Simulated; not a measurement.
The cost of calculations on AlGeSiH5

AlGeSiH5 has 8 atoms, and is taken here as neutral and with spin multiplicity 1. A run at the r²SCAN-D4/def2-SVP level (93 basis functions) needed 2.1 s, on 2 threads of an Intel Xeon Platinum 8259CL (Cascade Lake).

Neighbour distances include: Al–Ge 2.63 Å, Al–Si 2.38 Å, Ge–H 1.63 to 1.88 Å, Si–H 1.53 Å. Single points, run with an electronic-structure code. Each one ran with 2 threads of an Intel Xeon Platinum 8259CL (Cascade Lake).

Method     Basis                    Energy (hartree)  HOMO–LUMO gap (eV)  Wall time  Notes
r²SCAN-D4  def2-SVP (93 functions)  −2611.31429       1.12                2.1 s      no search from other starts
HF         STO-3G (41 functions)    −2579.08081       –                   0.32 s

No cost ratio is given, since the runs differ in settings.

The r²SCAN-D4/def2-SVP run was launched with:
    dft run input.yaml --threads 2 --pin off --max-ram 4350MiB --events-out events.jsonl --progress --plain --runs-dir runs

Each time is the wall time of a single run on a host shared with other jobs, which makes it rough. The times of the program are those of a development build of December 2026. Unless noted, its times include a search for a lower state from other starts. Results belong to these settings; their convergence is not shown here.
